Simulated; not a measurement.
# What r²SCAN and PBE0 cost for CH2AlCuFI

CH2AlCuFI has 7 atoms, and is taken here as neutral and with spin multiplicity 3, which need not be its ground state. A run at the PBE0/def2-TZVPD level (245 basis functions) finished in 61 s, on 2 threads of an Arm Neoverse V1.

Neighbour distances include: Al–I 2.48 Å, Cu–Al 2.78 Å, Cu–C 1.91 Å, Al–F 1.67 Å. Single point, run with an electronic-structure code. Settings: def2-TZVPD (245 functions); unrestricted; core potential. PBE0 took 61 s on 2 threads of an Arm Neoverse V1. Result: energy −2319.44488 hartree.

Another geometry was used too. Neighbour distances include: Al–I 2.53 Å, Cu–Al 2.53 Å, Cu–C 1.92 Å, Al–F 1.66 Å. Single point, run with an electronic-structure code. Settings: def2-SVP (113 functions); unrestricted; no search from other starts; core potential. r²SCAN-D4 took 6.9 s on 2 threads of an Arm Neoverse V1. Result: energy −2319.44334 hartree.

The PBE0/def2-TZVPD run was launched with `dft run input.yaml --threads 2 --pin off --max-ram 4350MiB --events-out events.jsonl --progress --plain --runs-dir runs`.

Each time is the wall time of a single run on a shared host, where other jobs can slow it. The times of the program are those of a development build of December 2026. Unless noted, its times include a search for a lower state from other starts. The results hold for the settings shown, and need not be converged.
